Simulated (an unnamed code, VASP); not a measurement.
# Timings for GeO2: PBEsol, HSE06 and more

The system is a periodic cell of composition GeO2. A run at the HSE06 level (72 atoms, 1×1×1 shifted k mesh) took 5.6 min in the unnamed code, on 7 threads of an Arm Neoverse V2.

Cell: 72 atoms, space group P4_2/mnm, edges of 8.856, 8.856 and 8.653 Å, angles of 90°, 9.43 Å³ per atom. Single points with forces, populations and analysis of states, run with the unnamed code. Settings: no spin polarisation. Each run used 7 threads of an Arm Neoverse V2.

| Method | Basis | k mesh | Gap (eV) | Largest force (eV/Å) | Wall time | Notes |
| --- | --- | --- | --- | --- | --- | --- |
| PBEsol | PAW, 420 eV | 1×1×1 | 1.55 | 0.001 | 12 s | also stress |
| r²SCAN | PAW, 500 eV | 1×1×1 shifted | 3.62 | 0.023 | 47 s | symmetry off |
| HSE06 | PAW, 420 eV | 1×1×1 shifted | 4.87 | 0.097 | 5.6 min | symmetry off |

No ratio to PBEsol is drawn for r²SCAN or HSE06, since the runs differ in settings.

The cell is the same as above. Single point with forces, stress and fields on a grid, computed with VASP 6.6.1. Settings: plane waves to 660 eV with PAW (Ge_d, O); a 1×1×1 k mesh; no spin polarisation. Result: gap 2.29 eV, pressure −2.7 GPa, largest force 0.031 eV/Å.

The HSE06 run was launched with `dft run in.yaml --threads 7 --pin off --max-ram 13300MiB --runs-dir r --events-out ev --progress --plain`.

Times are wall-clock times, each measured once on a host shared with other jobs, which makes it rough. The times of the unnamed code are those of a development build of December 2026. Gaps are read on the k mesh, which can miss the band edges. The 1×1×1 mesh is coarse, and a denser one would cost more. The results hold for the settings shown, and need not be converged.
